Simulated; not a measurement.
Timings for C4H5NO2: r²SCAN, CCSD(T) and more

C4H5NO2 (SMILES Cc1cc(=O)o[nH]1) has 12 atoms, and is taken here as neutral and with spin multiplicity 1. A run at the CCSD(T)/def2-SVP level (123 basis functions) needed 52 s, on 2 threads of an Intel Xeon at 2.5 GHz (Skylake/Cascade Lake). Every run below took under a minute.

Neighbour distances include: N–O 1.39 Å, C–O 1.21 to 1.44 Å, C–N 1.38 Å, C–C 1.37 to 1.49 Å. Single points, computed with an electronic-structure code. Hardware for each run: 2 threads of an Intel Xeon at 2.5 GHz (Skylake/Cascade Lake).

Method   Basis                       Energy (hartree)  Correlation energy (hartree)  Wall time  Notes
MP2      def2-TZVPP (287 functions)  −359.94406        −1.30417                      26 s       7 frozen orbitals
CCSD(T)  def2-SVP (123 functions)    −359.35077        −1.13153                      52 s       7 frozen orbitals

No ratio is drawn from the two times, since the runs differ in settings.

Another geometry was used too. Neighbour distances include: N–O 1.39 Å, C–O 1.20 to 1.40 Å, C–N 1.36 Å, C–C 1.36 to 1.48 Å. Single point, run with an electronic-structure code. Settings: def2-SVP (123 functions); no search from other starts. r²SCAN-D4 took 4.5 s on 2 threads of an Intel Xeon at 2.5 GHz (Skylake/Cascade Lake). Result: energy −360.12883 hartree, HOMO–LUMO gap 4.40 eV.

The CCSD(T)/def2-SVP run was launched with:
    dft run input.yaml --threads 2 --pin off --max-ram 5220MiB --events-out events.jsonl --progress --plain --runs-dir runs

Times are wall-clock times, each measured once on a shared host, where other jobs can slow it. The times of the program are those of a development build of December 2026. Unless noted, its times include a search for a lower state from other starts. The results hold for the settings shown, and need not be converged.
